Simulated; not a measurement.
# What HF and r²SCAN cost for C3H8MgSn

C3H8MgSn has 13 atoms, and is taken here as neutral and with spin multiplicity 1. A run at the r²SCAN-D4/def2-SVP level (126 basis functions) finished in 7.5 s, on 2 threads of an Intel Xeon at 2.5 GHz (Skylake/Cascade Lake). Every run below took under ten seconds.

Neighbour distances include: Mg–Sn 2.76 Å, Sn–C 2.26 Å, Mg–C 2.52 to 2.68 Å, C–C 1.33 to 1.50 Å. Single points, run with an electronic-structure code. Each run used 2 threads of an Intel Xeon at 2.5 GHz (Skylake/Cascade Lake).
- r²SCAN-D4 (def2-SVP, 126 functions; no search from other starts; core potential): 7.5 s; energy −533.27959 hartree
- HF (STO-3G, 59 functions): 2.6 s; energy −6277.18733 hartree

No ratio is drawn from the two times, since the runs differ in settings.

The r²SCAN-D4/def2-SVP run was launched with `dft run input.yaml --threads 2 --pin off --max-ram 4350MiB --events-out events.jsonl --progress --plain --runs-dir runs`.

Times are wall-clock times, each measured once on a shared host, where other jobs can slow it. The program was a development build of December 2026, and later builds may differ in speed. Unless noted, its times include a search for a lower state from other starts. Results belong to these settings; their convergence is not shown here.
